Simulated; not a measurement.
# LiAlBSiH5: results and run times by method

LiAlBSiH5 has 9 atoms, and is taken here as neutral and with spin multiplicity 1. A run at the CCSD(T)/def2-TZVPP level (204 basis functions) needed 47 s, on 2 threads of an Arm Neoverse V1. Every run below took under a minute.

Neighbour distances include: Al–Si 2.57 Å, B–Si 1.99 Å, Al–B 2.01 Å, Li–Al 2.50 Å. Single points, run with an electronic-structure code. Settings: def2-TZVPP (204 functions). Each one ran with 2 threads of an Arm Neoverse V1.
- PBE-D4: 2.8 s; energy −566.91426 hartree
- r²SCAN-D4: 6.0 s; energy −567.18885 hartree
- B3LYP-D4: 3.4 s; energy −567.33259 hartree
- PBE0-D4: 3.3 s; energy −566.97500 hartree, HOMO–LUMO gap 3.23 eV
- ωB97M-V: 14 s; energy −567.18311 hartree
- CCSD(T) (11 frozen orbitals): 47 s; energy −566.28646 hartree, correlation energy −0.45533 hartree

At the same numerical settings on the same kind of machine, r²SCAN-D4 took about 2.1 times as long as PBE-D4, ωB97M-V about 5.0 times and CCSD(T) about 17 times.

The CCSD(T) run was launched with `dft run in.yaml --threads 2 --pin off --events-out ev --progress --plain --max-ram 4352MiB`.

Each time is the wall time of a single run on a host shared with other jobs, which makes it rough. The program was a development build of December 2026, and later builds may differ in speed. Unless noted, its times include a search for a lower state from other starts. The results hold for the settings shown, and need not be converged.
